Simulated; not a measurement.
# The cost of calculations on NaV4Cu3O12

The system is a crystal of composition NaV4Cu3O12. A run at the r²SCAN level (20 atoms, 7×7×7 k mesh) took 2.1 min, on 1 thread of an Arm Neoverse V1. Every run below took under five minutes.

Cell: 20 atoms, space group Im-3, edges of 6.357 Å, angles of 109.5°, 9.89 Å³ per atom. Single points with forces, stress, populations and field gradients, run with an electronic-structure code. Settings: a 7×7×7 k mesh; no spin polarisation. Each one ran with 1 thread of an Arm Neoverse V1.

| Method | Basis | Gap (eV) | Pressure (GPa) | Largest force (eV/Å) | Wall time |
| --- | --- | --- | --- | --- | --- |
| PBE | PAW, 420 eV | none | −5.5 | 0.279 | 60 s |
| r²SCAN | PAW, 500 eV | none | −12.2 | 0.260 | 2.1 min |

No cost ratio is given, since the runs differ in settings.

The r²SCAN run was launched with `dft run input.yaml --threads 1 --pin off --max-ram 2560MiB --backend cpu --events-out ev --progress --plain --runs-dir out`.

Times are wall-clock times, each measured once on a shared host, where other jobs can slow it. The program was a development build of December 2026, and later builds may differ in speed. The results hold for the settings shown, and need not be converged.
